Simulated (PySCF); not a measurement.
# What PBE0 and B3LYP cost for C4H8NO

C4H8NO (SMILES [CH2-]N(C)C(C)=O) has 14 atoms, and is taken here with a charge of −1 and with spin multiplicity 1. A run at the B3LYP-D3(BJ)/ma-def2-TZVP level (258 basis functions) finished in 12 s in PySCF, on 1 thread of an AMD EPYC 7B13 (Zen 3). Every run below took under a minute.

Neighbour distances: C–O 1.25 Å, C–N 1.35 to 1.46 Å, C–C 1.51 Å, C–H 1.10 to 1.12 Å. Single points, run with PySCF 2.14.0 (with in-house routines). Settings: ma-def2-TZVP (258 functions); density fitting. Each one ran with 1 thread of an AMD EPYC 7B13 (Zen 3).

| Method | Energy (hartree) | HOMO–LUMO gap (eV) | Wall time |
| --- | --- | --- | --- |
| B3LYP-D3(BJ) | −287.32656 | 2.37 | 12 s |
| PBE0-D3(BJ) | −286.97070 | 2.71 | 13 s |
| ωB97X-D3(BJ) | −287.41219 | 5.92 | 16 s |

The highest filled level lies above zero in at least one run, where the extra charge is then held only by the finite basis.

Each time is the wall time of a single run on a shared host, where other jobs can slow it. The results hold for the settings shown, and need not be converged.
